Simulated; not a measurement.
# The cost of calculations on Ge2Si2

Ge2Si2 has 4 atoms, and is taken here with a charge of +1 and with spin multiplicity 2. A run at the CCSD(T)/def2-TZVPP level (180 basis functions) took 75 s, on 4 threads of an Arm Neoverse V2, building on an earlier run. Every run below took under five minutes.

Neighbour distances: Ge–Si 2.38 to 2.39 Å, Si–Si 2.43 Å. Single points, run with an electronic-structure code. Settings: unrestricted; no search from other starts. Each one ran with 4 threads of an Arm Neoverse V2.
- PBE-D4 (def2-TZVP, 170 functions; started from an earlier run): 6.5 s; energy −4731.80691 hartree
- r²SCAN-D4 (def2-TZVP, 170 functions; started from an earlier run): 47 s; energy −4732.62533 hartree
- PBE0-D4 (def2-TZVP, 170 functions): 28 s; energy −4731.94131 hartree
- CCSD(T) (def2-TZVPP, 180 functions; 28 frozen orbitals; started from an earlier run): 75 s; energy −4728.99310 hartree, correlation energy −0.68973 hartree

No ratio to PBE-D4/def2-TZVP is drawn for r²SCAN-D4/def2-TZVP, PBE0-D4/def2-TZVP or CCSD(T)/def2-TZVPP, because of different settings or a start from an earlier run. ⟨S²⟩ of the unrestricted determinant reaches 0.96, against 0.75 for a pure spin state.

The CCSD(T)/def2-TZVPP run was launched with `dft run in.yaml --threads 4 --pin off --events-out ev --progress --plain --max-ram 4787MiB`.

Each time is the wall time of a single run on a shared host, where other jobs can slow it. The program was a development build of December 2026, and later builds may differ in speed. The results hold for the settings shown, and need not be converged.
